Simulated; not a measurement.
# How long does r²SCAN take for CaPbF6?

The system is a crystal of composition CaPbF6. A run at the r²SCAN level (8 atoms, 6×6×6 k mesh) needed 38 s, on 1 thread of an Intel Xeon Platinum 8259CL (Cascade Lake).

Cell: 8 atoms, space group R-3, edges of 6.126 Å, angles of 58.4°, 19.55 Å³ per atom. Single points, computed with an electronic-structure code. Settings: a 6×6×6 k mesh; no spin polarisation. Each run used 1 thread of an Intel Xeon Platinum 8259CL (Cascade Lake).
- PBE (plane waves to 420 eV with PAW; started from an earlier run; also bands on a path): 30 s; gap 3.53 eV
- r²SCAN (plane waves to 500 eV with PAW; also forces and stress): 38 s; gap 4.16 eV, pressure −2.8 GPa, largest force 0.341 eV/Å

No cost ratio is given, since the runs differ in settings.

The r²SCAN run was launched with `dft run input.yaml --threads 1 --pin off --max-ram 2560MiB --backend cpu --events-out ev --progress --plain --runs-dir out`.

Times are wall-clock times, each measured once on a shared host, where other jobs can slow it. The program was a development build of December 2026, and later builds may differ in speed. Gaps are read on the k mesh, which can miss the band edges. The results hold for the settings shown, and need not be converged.
